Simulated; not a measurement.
# Timings for Ga2HO: PBE, CCSD(T) and more

Ga2HO has 4 atoms, and is taken here with a charge of +1 and with spin multiplicity 5, which need not be its ground state. A run at the CCSD(T)/cc-pVDZ level (73 basis functions) took 60 s, on 1 thread of an Arm Neoverse V1.

Neighbour distances: Ga–Ga 2.68 Å, Ga–O 1.80 to 1.93 Å, Ga–H 1.60 Å. Single points, computed with an electronic-structure code. Settings: cc-pVDZ (73 functions). Hardware for each run: 1 thread of an Arm Neoverse V1.

| Method | Energy (hartree) | Correlation energy (hartree) | Wall time | Notes |
| --- | --- | --- | --- | --- |
| PBE | −3924.33984 | – | 6.0 s | unrestricted |
| r²SCAN | −3924.94268 | – | 18 s | unrestricted |
| HF | −3921.49072 | – | 15 s | unrestricted |
| B3LYP | −3925.09071 | – | 9.5 s | unrestricted |
| HSE06 | −3924.40716 | – | 11 s | unrestricted |
| ωB97M-V | −3924.75644 | – | 60 s | unrestricted |
| B2PLYP | −3924.09552 | – | 15 s | 29 frozen orbitals; unrestricted |
| MP2 | −3921.69062 | −0.20902 | 36 s | 29 frozen orbitals; restricted open-shell |
| RPA@PBE | −3921.84267 | −0.44466 | 12 s | 29 frozen orbitals; unrestricted |
| CCSD(T) | −3921.73034 | −0.23962 | 60 s | 29 frozen orbitals; unrestricted |

No ratio to PBE is drawn for the higher levels, because of different settings or searches for a lower state. The T1 diagnostic reaches 0.068, so coupled cluster is less dependable here than usual.

The CCSD(T) run was launched with `dft run in.yaml --threads 1 --pin off --events-out ev --progress --plain --max-ram 2393MiB`.

Times are wall-clock times, each measured once on a host shared with other jobs, which makes it rough. The program was a development build of December 2026, and later builds may differ in speed. Unless noted, its times include a search for a lower state from other starts. The results hold for the settings shown, and need not be converged.
